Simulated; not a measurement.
# What PBE and PBE0 cost for Hg6Se6

Hg6Se6 has 12 atoms, and is taken here as neutral and with spin multiplicity 3, which need not be its ground state. A run at the PBE0-D4/def2-TZVP level (546 basis functions) needed 25 s, on one NVIDIA H100 GPU and 2 threads of an AMD EPYC 7R13 (Zen 3). Every run below took under a minute.

Neighbour distances: Hg–Se 2.56 Å. No bond of normal length joins Hg3Se3 and Hg3Se3, which come within 3.28 Å. Single points, run with an electronic-structure code. Settings: def2-TZVP (546 functions); unrestricted; no search from other starts; density fitting; core potential. Each one ran with one NVIDIA H100 GPU and 2 threads of an AMD EPYC 7R13 (Zen 3).
- PBE-D4 (started from an earlier run): 9.0 s; energy −15328.70287 hartree
- PBE0-D4: 25 s; energy −15328.88777 hartree

No cost ratio is given, since the runs differ in settings.

The PBE0-D4 run was launched with `dft run in.yaml --threads 2 --pin off --events-out ev --progress --plain --max-ram 20480MiB --backend cuda --devices 0, --max-vram 18GiB`.

Times are wall-clock times, each measured once on a shared host, where other jobs can slow it. Other jobs may have used the GPU too. The program was a development build of December 2026, and later builds may differ in speed. The results hold for the settings shown, and need not be converged.
